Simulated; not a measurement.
# Si3PH3 at 3 levels of theory: results, times and hardware

Si3PH3 (SMILES [SiH3][Si]1=[Si]=P1) has 7 atoms, and is taken here as neutral and with spin multiplicity 1. A run at the CCSD(T)/def2-SVP level (87 basis functions) finished in 3.3 s, on 1 thread of an Arm Neoverse V2. Every run below took under ten seconds.

Neighbour distances: Si–P 2.15 to 2.25 Å, Si–Si 2.28 to 2.35 Å, Si–H 1.49 Å. Single points, computed with an electronic-structure code. Each one ran with 1 thread of an Arm Neoverse V2.

| Method | Basis | Energy (hartree) | Correlation energy (hartree) | Wall time | Notes |
| --- | --- | --- | --- | --- | --- |
| MP2 | def2-TZVPP (210 functions) | −1209.74259 | −0.48126 | 7.2 s | 20 frozen orbitals |
| CCSD(T) | def2-SVP (87 functions) | −1209.29568 | −0.45532 | 3.3 s | 20 frozen orbitals |

No ratio is drawn from the two times, since the runs differ in settings.

Another geometry was used too. Neighbour distances: Si–P 2.20 to 2.21 Å, Si–Si 2.32 Å, Si–H 1.47 Å. Single point, run with an electronic-structure code. Settings: def2-SVP (87 functions); no search from other starts. r²SCAN-D4 took 2.6 s on 1 thread of an Arm Neoverse V2. Result: energy −1211.10298 hartree, HOMO–LUMO gap 2.35 eV.

The CCSD(T)/def2-SVP run was launched with `dft run input.yaml --threads 1 --pin off --max-ram 2610MiB --events-out events.jsonl --progress --plain --runs-dir runs`.

Times are wall-clock times, each measured once on a shared host, where other jobs can slow it. The program was a development build of December 2026, and later builds may differ in speed. Unless noted, its times include a search for a lower state from other starts. The results hold for the settings shown, and need not be converged.
